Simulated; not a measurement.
# What PBEsol and HSE06 cost for In33P31

The system is a supercell of composition In33P31 with a charge of +1 per cell. A run at the HSE06 level (64 atoms, 1×1×1 shifted k mesh) took 60 s, on one NVIDIA GB200 GPU and 8 threads of an Arm Neoverse V2.

Cell: 64 atoms, edges of 11.756 Å, angles of 90°, 25.39 Å³ per atom. Single point with forces, populations and analysis of states, computed with an electronic-structure code. Settings: plane waves to 420 eV with PAW; a 1×1×1 shifted k mesh; spin-polarised; symmetry off. HSE06 took 60 s on one NVIDIA GB200 GPU and 8 threads of an Arm Neoverse V2. Result: largest force 0.252 eV/Å.

At one k point in this cell, the results of HSE06 may be off.

Starting cell: 64 atoms, edges of 11.756 Å, angles of 90°, 25.39 Å³ per atom. Its atoms' positions may differ from those above. Relaxation of the atoms, run with an electronic-structure code. Further output: populations. Settings: plane waves to 420 eV with PAW; a 1×1×1 shifted k mesh; spin-polarised; symmetry off. PBEsol took 7.6 s on one NVIDIA GB200 GPU and 8 threads of an Arm Neoverse V2. Result: gap 0.19 eV, net moment 1.00 μB.

The HSE06 run was launched with `dft run in.yaml --threads 8 --pin off --max-ram 118750MiB --runs-dir r --events-out ev --progress --plain --backend cuda --devices 0, --max-vram 170GiB`.

Each time is the wall time of a single run on a host shared with other jobs, which makes it rough. Other jobs may have used the GPU too. The times of the program are those of a development build of December 2026. With spin, its times can include a search for a lower state. Gaps lie between the cell's highest filled and lowest empty level on the k mesh. The results hold for the settings shown, and need not be converged.
